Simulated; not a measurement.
How long does HSE06 take for Zn31Se31?

The system is a supercell of composition Zn31Se31. A run at the HSE06 level (62 atoms, 1×1×1 shifted k mesh) finished in 81 s, on one NVIDIA H100 GPU and 4 threads of an AMD EPYC 7R13 (Zen 3). Every run below took under five minutes.

Cell: 62 atoms, edges of 11.267 Å, angles of 90°, 23.07 Å³ per atom. Single points with forces, populations and analysis of states, run with an electronic-structure code. Settings: a 1×1×1 shifted k mesh; no spin polarisation; symmetry off. Hardware for each run: one NVIDIA H100 GPU and 4 threads of an AMD EPYC 7R13 (Zen 3).

Method  Basis        Gap (eV)  Largest force (eV/Å)  Wall time
r²SCAN  PAW, 500 eV  2.66      0.080                 12 s
HSE06   PAW, 420 eV  3.25      0.099                 81 s

No ratio is drawn from the two times, since the runs differ in settings.

The HSE06 run was launched with:
    dft run in.yaml --threads 4 --pin off --max-ram 61750MiB --runs-dir r --events-out ev --progress --plain --backend cuda --devices 0, --max-vram 37GiB

Each time is the wall time of a single run on a host shared with other jobs, which makes it rough. Other jobs may have used the GPU too. The times of the program are those of a development build of December 2026. Gaps lie between the cell's highest filled and lowest empty level on the k mesh. The results hold for the settings shown, and need not be converged.
